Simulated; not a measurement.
# Timings for CH4AlBSi: HF and r²SCAN

CH4AlBSi has 8 atoms, and is taken here as neutral and with spin multiplicity 1. A run at the r²SCAN-D4/def2-SVP level (84 basis functions) took 1.5 s, on 2 threads of an Arm Neoverse V1. Every run below took under ten seconds.

Neighbour distances include: Al–C 1.91 Å, B–Si 1.86 Å, B–C 1.36 Å, Si–H 1.48 Å. Single points, run with an electronic-structure code. Hardware for each run: 2 threads of an Arm Neoverse V1.
- r²SCAN-D4 (def2-SVP, 84 functions; no search from other starts): 1.5 s; energy −596.81993 hartree
- HF (STO-3G, 32 functions): 0.12 s; energy −588.50972 hartree

No ratio is drawn from the two times, since the runs differ in settings.

The r²SCAN-D4/def2-SVP run was launched with `dft run input.yaml --threads 2 --pin off --max-ram 4350MiB --events-out events.jsonl --progress --plain --runs-dir runs`.

Each time is the wall time of a single run on a shared host, where other jobs can slow it. The program was a development build of December 2026, and later builds may differ in speed. Unless noted, its times include a search for a lower state from other starts. Results belong to these settings; their convergence is not shown here.
